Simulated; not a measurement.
# Timings for BP2: PBE and r²SCAN

The system is a crystal of composition BP2. A run at the r²SCAN level (6 atoms, 12×12×4 k mesh) finished in 25 s, on 1 thread of an Intel Xeon at 2.7 GHz. Every run below took under five minutes.

Cell: 6 atoms, space group P3m1, edges of 3.263, 3.263 and 8.869 Å, angles of 90°, 90° and 120°, 13.63 Å³ per atom. Single points with forces and stress, run with an electronic-structure code. Settings: a 12×12×4 k mesh; no spin polarisation. Each one ran with 1 thread of an Intel Xeon at 2.7 GHz.

| Method | Basis | Gap (eV) | Pressure (GPa) | Largest force (eV/Å) | Wall time | Notes |
| --- | --- | --- | --- | --- | --- | --- |
| PBE | PAW, 420 eV | none | 0.0 | 0.002 | 1.7 min | also bands on a path, DOS, Bader charges, populations and fields on a grid |
| r²SCAN | PAW, 500 eV | none | −1.1 | 0.347 | 25 s |  |

No cost ratio is given, since the runs differ in settings.

The r²SCAN run was launched with `dft run input.yaml --threads 1 --pin off --max-ram 2560MiB --backend cpu --events-out ev --progress --plain --runs-dir out`.

Times are wall-clock times, each measured once on a shared host, where other jobs can slow it. The program was a development build of December 2026, and later builds may differ in speed. Results belong to these settings; their convergence is not shown here.
